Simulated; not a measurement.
# The cost of calculations on CHAlFSi

CHAlFSi (SMILES C#[Si][Al][F]) has 5 atoms, and is taken here as neutral and with spin multiplicity 2. A run at the r²SCAN-D4/def2-SVP level (69 basis functions) finished in 3.9 s, on 1 thread of an Intel Xeon Platinum 8375C (Ice Lake).

Neighbour distances: Al–Si 2.45 Å, Al–F 1.68 Å, Si–C 1.71 Å, C–H 1.08 Å. Single points, run with an electronic-structure code. Settings: unrestricted. Each one ran with 1 thread of an Intel Xeon Platinum 8375C (Ice Lake).
- r²SCAN-D4 (def2-SVP, 69 functions; no search from other starts): 3.9 s; energy −669.97946 hartree
- HF (STO-3G, 29 functions): 0.91 s; energy −660.46936 hartree

No ratio is drawn from the two times, since the runs differ in settings. ⟨S²⟩ of the unrestricted determinant reaches 2.24, against 0.75 for a pure spin state.

The r²SCAN-D4/def2-SVP run was launched with `dft run input.yaml --threads 1 --pin off --max-ram 2610MiB --events-out events.jsonl --progress --plain --runs-dir runs`.

Times are wall-clock times, each measured once on a host shared with other jobs, which makes it rough. The program was a development build of December 2026, and later builds may differ in speed. Unless noted, its times include a search for a lower state from other starts. The results hold for the settings shown, and need not be converged.
